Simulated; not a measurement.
# What HF and r²SCAN cost for C4H5NO2

C4H5NO2 (SMILES Cc1nocc1O) has 12 atoms, and is taken here as neutral and with spin multiplicity 1. A run at the r²SCAN-D4/def2-SVP level (123 basis functions) needed 2.1 s, on 2 threads of an Intel Xeon at 2.7 GHz. Every run below took under ten seconds.

Neighbour distances include: N–O 1.35 Å, C–O 1.34 to 1.35 Å, C–N 1.31 Å, C–C 1.36 to 1.48 Å. Single points, run with an electronic-structure code. Hardware for each run: 2 threads of an Intel Xeon at 2.7 GHz.

| Method | Basis | Energy (hartree) | Wall time | Notes |
| --- | --- | --- | --- | --- |
| r²SCAN-D4 | def2-SVP (123 functions) | −360.10806 | 2.1 s | no search from other starts |
| HF | STO-3G (40 functions) | −353.90644 | 0.45 s |  |

No cost ratio is given, since the runs differ in settings.

The r²SCAN-D4/def2-SVP run was launched with `dft run input.yaml --threads 2 --pin off --max-ram 4350MiB --events-out events.jsonl --progress --plain --runs-dir runs`.

Times are wall-clock times, each measured once on a shared host, where other jobs can slow it. The program was a development build of December 2026, and later builds may differ in speed. Unless noted, its times include a search for a lower state from other starts. The results hold for the settings shown, and need not be converged.
